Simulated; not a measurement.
The cost of calculations on CAlSi

CAlSi has 3 atoms, and is taken here as neutral and with spin multiplicity 2. A run at the CCSDT(Q)/cc-pVTZ level (98 basis functions) took 42 s, on one NVIDIA H100 GPU and 2 threads of an AMD EPYC 7R13 (Zen 3). Every run below took under a minute.

Neighbour distances: Si–C 1.75 Å, Al–C 1.86 Å. Single points, run with an electronic-structure code. Settings: cc-pVTZ (98 functions).

Method    Energy (hartree)  Correlation energy (hartree)  Dipole (D)  Wall time  Hardware                                            Notes
LDA       −567.36268        –                             –           1.5 s      1 × NVIDIA H100 + 2 threads, AMD EPYC 7R13 (Zen 3)  unrestricted
PBE       −569.58789        –                             –           1.9 s      1 × NVIDIA H100 + 2 threads, AMD EPYC 7R13 (Zen 3)  unrestricted
r²SCAN    −569.83551        –                             2.47        3.1 s      1 × NVIDIA H100 + 2 threads, AMD EPYC 7R13 (Zen 3)  unrestricted; also forces
HF        −568.61887        –                             –           16 s       1 thread, AMD EPYC 7R13 (Zen 3)                     unrestricted
B3LYP     −569.95212        –                             –           11 s       1 × NVIDIA H100 + 2 threads, AMD EPYC 7R13 (Zen 3)  unrestricted
PBE0      −569.62324        –                             2.54        4.1 s      1 × NVIDIA H100 + 2 threads, AMD EPYC 7R13 (Zen 3)  unrestricted; also forces
ωB97M-V   −569.86269        –                             2.75        15 s       1 × NVIDIA H100 + 2 threads, AMD EPYC 7R13 (Zen 3)  unrestricted; also forces
B2PLYP    −569.63650        –                             –           8.0 s      1 × NVIDIA H100 + 2 threads, AMD EPYC 7R13 (Zen 3)  11 frozen orbitals; unrestricted
RPA@PBE   −569.10025        −0.53935                      –           2.3 s      1 × NVIDIA H100 + 2 threads, AMD EPYC 7R13 (Zen 3)  11 frozen orbitals; unrestricted
CCSD(T)   −568.94418        −0.35022                      –           32 s       1 × NVIDIA H100 + 2 threads, AMD EPYC 7R13 (Zen 3)  11 frozen orbitals; restricted open-shell; also forces
CCSDT(Q)  −568.94905        −0.34950                      –           42 s       1 × NVIDIA H100 + 2 threads, AMD EPYC 7R13 (Zen 3)  11 frozen orbitals; unrestricted

No ratio to PBE is drawn for the higher levels, because of different settings or searches for a lower state. Some correlated runs don't start from the lowest Hartree–Fock determinant. ⟨S²⟩ of the unrestricted determinant reaches 1.27, against 0.75 for a pure spin state. The T1 diagnostic reaches 0.073, so coupled cluster is less dependable here than usual.

The CCSDT(Q) run was launched with:
    dft run in.yaml --threads 2 --pin off --events-out ev --progress --plain --max-ram 16896MiB --backend cuda --devices 0, --max-vram 18GiB

Each time is the wall time of a single run on a host shared with other jobs, which makes it rough. Other jobs may have used the GPU too. The times of the program are those of a development build of December 2026. Unless noted, its times include a search for a lower state from other starts. The results hold for the settings shown, and need not be converged.
